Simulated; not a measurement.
# Timings for Si11H18: PBE, PBE0 and more

Si11H18 has 29 atoms, and is taken here with a charge of −1 and with spin multiplicity 2. A run at the PBE0-D4/def2-TZVP level (515 basis functions) needed 3.9 s, on one NVIDIA H100 GPU and 2 threads of an AMD EPYC 7R13 (Zen 3).

Neighbour distances: Si–Si 2.35 to 2.37 Å, Si–H 1.51 Å. Single points, run with an electronic-structure code. Settings: def2-TZVP (515 functions); unrestricted; no search from other starts; density fitting. Hardware for each run: one NVIDIA H100 GPU and 2 threads of an AMD EPYC 7R13 (Zen 3).

| Method | Energy (hartree) | Wall time | Notes |
| --- | --- | --- | --- |
| PBE-D4 | −3193.83458 | 4.7 s | started from an earlier run |
| BHLYP-D4 | −3195.47173 | 3.9 s | started from an earlier run |
| PBE0-D4 | −3194.15112 | 3.9 s |  |

No ratio to PBE-D4 is drawn for BHLYP-D4 or PBE0-D4, because of different settings or a start from an earlier run. The highest filled level lies above zero in at least one run, where the extra charge is then held only by the finite basis.

The PBE0-D4 run was launched with `dft run in.yaml --threads 2 --pin off --events-out ev --progress --plain --max-ram 22528MiB --backend cuda --devices 0, --max-vram 18GiB`.

Times are wall-clock times, each measured once on a host shared with other jobs, which makes it rough. Other jobs may have used the GPU too. The times of the program are those of a development build of December 2026. The results hold for the settings shown, and need not be converged.
